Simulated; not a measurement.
# Timings for Sr6S5: PBE, RPA@PBE and more

Sr6S5 has 11 atoms, and is taken here with a charge of +1 and with spin multiplicity 2. A run at the RPA@PBE/def2-SVP level (228 basis functions) took 51 s, on 4 threads of an Intel Xeon at 2.5 GHz, building on an earlier run. Every run below took under five minutes.

Neighbour distances: Sr–Sr 3.59 to 4.23 Å, Sr–S 2.75 to 3.12 Å. Single points, run with an electronic-structure code. Settings: unrestricted; no search from other starts. Each run used 4 threads of an Intel Xeon at 2.5 GHz.
- PBE-D4 (def2-SVP, 228 functions; core potential; started from an earlier run): 28 s; energy −2174.30282 hartree
- r²SCAN-D4 (def2-TZVP, 383 functions; core potential; started from an earlier run; also forces): 2.4 min; energy −2175.82653 hartree
- HF (STO-3G, 177 functions): 56 s; energy −20561.07169 hartree
- PBE0-D4 (def2-SVP, 228 functions; core potential; started from an earlier run): 48 s; energy −2174.43796 hartree
- MP2 (def2-SVP, 228 functions; 25 frozen orbitals; core potential; started from an earlier run): 31 s; energy −2170.87026 hartree, correlation energy −1.13958 hartree
- RPA@PBE (def2-SVP, 228 functions; 25 frozen orbitals; core potential; started from an earlier run): 51 s; energy −2171.47486 hartree, correlation energy −1.85359 hartree

No ratio to PBE-D4/def2-SVP is drawn for the higher levels, because of different settings or a start from an earlier run.

The RPA@PBE/def2-SVP run was launched with `dft run in.yaml --threads 4 --pin off --events-out ev --progress --plain --max-ram 6963MiB`.

Times are wall-clock times, each measured once on a host shared with other jobs, which makes it rough. The times of the program are those of a development build of December 2026. Results belong to these settings; their convergence is not shown here.
